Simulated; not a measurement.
# How long does r²SCAN take for C5H3FN2?

C5H3FN2 (SMILES N#CC1=C(F)C=NC1) has 11 atoms, and is taken here as neutral and with spin multiplicity 1. A run at the r²SCAN-D4/def2-SVP level (127 basis functions) needed 1.9 s, on 2 threads of an Intel Xeon at 2.7 GHz.

Neighbour distances: C–F 1.33 Å, C–N 1.15 to 1.43 Å, C–C 1.36 to 1.50 Å, C–H 1.08 to 1.09 Å. Single points, run with an electronic-structure code. Hardware for each run: 2 threads of an Intel Xeon at 2.7 GHz.
- r²SCAN-D4 (def2-SVP, 127 functions; no search from other starts): 1.9 s; energy −401.10776 hartree
- HF (STO-3G, 43 functions): 0.28 s; energy −394.21795 hartree

No ratio is drawn from the two times, since the runs differ in settings.

The r²SCAN-D4/def2-SVP run was launched with `dft run input.yaml --threads 2 --pin off --max-ram 4350MiB --events-out events.jsonl --progress --plain --runs-dir runs`.

Times are wall-clock times, each measured once on a host shared with other jobs, which makes it rough. The program was a development build of December 2026, and later builds may differ in speed. Unless noted, its times include a search for a lower state from other starts. Results belong to these settings; their convergence is not shown here.
